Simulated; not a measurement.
# How long does HSE06 take for Mo32AsHS63?

The system is a supercell of composition Mo32AsHS63. A run at the HSE06 level (97 atoms, 1×1×1 shifted k mesh) finished in 29 s, on one NVIDIA H100 GPU and 4 threads of an AMD EPYC 7R13 (Zen 3), building on an earlier run.

Cell: 97 atoms, edges of 12.489, 12.489 and 12.083 Å, angles of 90°, 90° and 120°, 16.83 Å³ per atom. Single points with forces, run with an electronic-structure code. Settings: no spin polarisation. Hardware for each run: one NVIDIA H100 GPU and 4 threads of an AMD EPYC 7R13 (Zen 3).
- PBE (plane waves to 420 eV with PAW (an earlier set); 2×2×2 shifted mesh; started from an earlier run; also populations and analysis of states): 13 s; gap 1.07 eV, largest force 0.033 eV/Å
- r²SCAN (plane waves to 500 eV with PAW (an earlier set); 1×1×1 shifted mesh): 6.4 s; gap 1.41 eV, largest force 0.413 eV/Å
- HSE06 (plane waves to 420 eV with PAW (an earlier set); 1×1×1 shifted mesh; started from an earlier run; also populations and analysis of states): 29 s; gap 1.88 eV, largest force 0.561 eV/Å

No ratio to PBE is drawn for r²SCAN or HSE06, since the runs differ in settings.

Each time is the wall time of a single run on a host shared with other jobs, which makes it rough. Other jobs may have used the GPU too. The times of the program are those of a development build of December 2026. Gaps lie between the cell's highest filled and lowest empty level on the k mesh. The results hold for the settings shown, and need not be converged.
